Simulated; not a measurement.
# C7H16O: results and run times by method

C7H16O (SMILES CCC(CO)C(C)C) has 24 atoms, and is taken here as neutral and with spin multiplicity 1. A run at the PBE0-D4/def2-TZVP level (344 basis functions) finished in 7.2 s, on 4 threads of an Intel Xeon Platinum 8259CL (Cascade Lake).

Neighbour distances: C–O 1.41 Å, C–C 1.53 to 1.54 Å, O–H 0.96 Å, C–H 1.09 to 1.10 Å. Single points, computed with an electronic-structure code. Each run used 4 threads of an Intel Xeon Platinum 8259CL (Cascade Lake).
- r²SCAN-D4 (def2-SVP, 192 functions; no search from other starts): 3.3 s; energy −351.12817 hartree
- HF (STO-3G, 56 functions): 0.48 s; energy −345.02331 hartree

No ratio is drawn from the two times, since the runs differ in settings.

Another geometry was used too. Neighbour distances: C–O 1.41 Å, C–C 1.53 to 1.55 Å, O–H 0.97 Å, C–H 1.10 to 1.11 Å. Single point, run with an electronic-structure code. Settings: def2-TZVP (344 functions). PBE0-D4 took 7.2 s on 4 threads of an Intel Xeon Platinum 8259CL (Cascade Lake). Result: energy −351.32386 hartree.

The PBE0-D4/def2-TZVP run was launched with `dft run input.yaml --threads 4 --pin off --max-ram 8700MiB --events-out events.jsonl --progress --plain --runs-dir runs`.

Times are wall-clock times, each measured once on a host shared with other jobs, which makes it rough. The times of the program are those of a development build of December 2026. Unless noted, its times include a search for a lower state from other starts. The results hold for the settings shown, and need not be converged.
